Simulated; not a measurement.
# NaAlSe2: results and run times by method

The system is a crystal of composition NaAlSe2. A run at the G₀W₀@PBE level (4 atoms, 4×4×2 k mesh) finished in 20 min, on 2 threads of an Arm Neoverse V2.

Cell: 4 atoms, space group P-4m2, edges of 3.924, 3.924 and 6.879 Å, angles of 90°, 26.48 Å³ per atom. Single points, run with an electronic-structure code. Settings: no spin polarisation.

| Method | Basis | k mesh | Gap (eV) | Pressure (GPa) | Largest force (eV/Å) | Wall time | Hardware | Notes |
| --- | --- | --- | --- | --- | --- | --- | --- | --- |
| PBE | PAW, 420 eV | 4×4×4 | 1.56 | 1.3 | 0.122 | 1.3 s | 4 threads, Intel Xeon Platinum 8488C (Sapphire Rapids) | also forces, stress and fields on a grid |
| r²SCAN | PAW, 500 eV | 6×6×4 | 2.11 | 0.0 | 0.002 | 21 s | 2 threads, Arm Neoverse N1 | also forces, stress and bands on a path |
| HSE06 | PAW, 420 eV | 4×4×2 | 2.55 | 0.2 | 0.047 | 12 s | 4 threads, Intel Xeon Platinum 8488C (Sapphire Rapids) | also forces and stress |
| G₀W₀@HSE06 | PAW, 420 eV | 4×4×2 | 3.54 | – | – | 9.1 min | 2 threads, Arm Neoverse V2 | 398 empty bands; screening to 140 eV; contour deformation |
| G₀W₀@LDA | PAW, 420 eV | 4×4×2 | 2.84 | – | – | 5.3 min | 2 threads, Arm Neoverse V2 | 398 empty bands; screening to 140 eV; contour deformation |
| G₀W₀@PBE | PAW, 420 eV | 4×4×2 | 3.06 | – | – | 20 min | 2 threads, Arm Neoverse V2 | 731 empty bands; screening to 210 eV; contour deformation |

No ratio to PBE is drawn for the higher levels, since the runs differ in hardware or settings. The 3.54 eV of G₀W₀@HSE06 is a quasiparticle gap; its starting point has 2.55 eV.

The G₀W₀@PBE run was launched with `dft run input.yaml --threads 2 --pin off --max-ram 3686MiB --backend cpu --events-out ev --progress --plain --runs-dir out`.

Times are wall-clock times, each measured once on a host shared with other jobs, which makes it rough. The times of the program are those of a development build of December 2026. Gaps are read on the k mesh, which can miss the band edges. The results hold for the settings shown, and need not be converged.
